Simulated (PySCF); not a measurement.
# C3H5OSi at 8 levels of theory: results, times and hardware

C3H5OSi has 10 atoms, and is taken here as neutral and with spin multiplicity 2. A run at the B2PLYP/6-31G* level (84 basis functions) finished in 4.4 min in PySCF, on 1 thread of an Arm Neoverse V2. Every run below took under five minutes.

Neighbour distances include: Si–O 1.63 Å, Si–C 1.83 Å, C–O 1.41 Å, C–C 1.21 Å. No bond of normal length joins C3H4OSi and H, which come within 2.40 Å. The geometry need not be a minimum. Single points, run with PySCF 2.14.0. Settings: 6-31G* (84 functions); unrestricted. Hardware for each run: 1 thread of an Arm Neoverse V2.

| Method | Energy (hartree) | Dipole (D) | Wall time | Notes |
| --- | --- | --- | --- | --- |
| BLYP | −481.63730 | 1.37 | 1.9 min |  |
| PBE | −481.31080 | 1.26 | 92 s |  |
| TPSS | −481.75629 | 1.64 | 3.8 min |  |
| r²SCAN | −481.57226 | 1.31 | 2.5 min |  |
| B3LYP | −481.72278 | 1.36 | 78 s |  |
| BHLYP | −481.59312 | 1.41 | 4.1 min |  |
| PBE0 | −481.34962 | 1.28 | 78 s |  |
| B2PLYP | −481.36848 | – | 4.4 min | 9 frozen orbitals |

At the same numerical settings on the same kind of machine, r²SCAN took about 1.7 times as long as PBE, PBE0 about 0.85 times and B2PLYP about 2.9 times. A ratio under one can come from fewer iterations or a quieter host. ⟨S²⟩ of the unrestricted determinant reaches 1.63, against 0.75 for a pure spin state.

The B2PLYP run was launched with `OMP_NUM_THREADS=1 python calc.py`.

Each time is the wall time of a single run on a host shared with other jobs, which makes it rough. Results belong to these settings; their convergence is not shown here.
